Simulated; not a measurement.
# What BLYP and ωB97X-V cost for CH5BFNO

CH5BFNO has 10 atoms, and is taken here with a charge of +1 and with spin multiplicity 2. A run at the ωB97X-V/pcseg-2 level (220 basis functions) finished in 50 s, on 4 threads of an Arm Neoverse V1. Every run below took under a minute.

Neighbour distances include: B–F 1.34 Å, C–N 1.44 Å, B–O 1.37 Å, B–N 1.41 Å. Single points, run with an electronic-structure code. Settings: unrestricted. Hardware for each run: 4 threads of an Arm Neoverse V1.

| Method | Basis | Energy (hartree) | Wall time | Notes |
| --- | --- | --- | --- | --- |
| BLYP-D3(BJ)-ATM | aug-cc-pVTZ (345 functions) | −295.65370 | 4.2 s | density fitting; also forces |
| ωB97X-V | pcseg-2 (220 functions) | −295.60455 | 50 s |  |

No ratio is drawn from the two times, since the runs differ in settings.

The ωB97X-V/pcseg-2 run was launched with `dft run in.yaml --threads 4 --pin off --events-out ev --progress --plain --max-ram 10444MiB`.

Times are wall-clock times, each measured once on a host shared with other jobs, which makes it rough. The times of the program are those of a development build of December 2026. Unless noted, its times include a search for a lower state from other starts. Results belong to these settings; their convergence is not shown here.
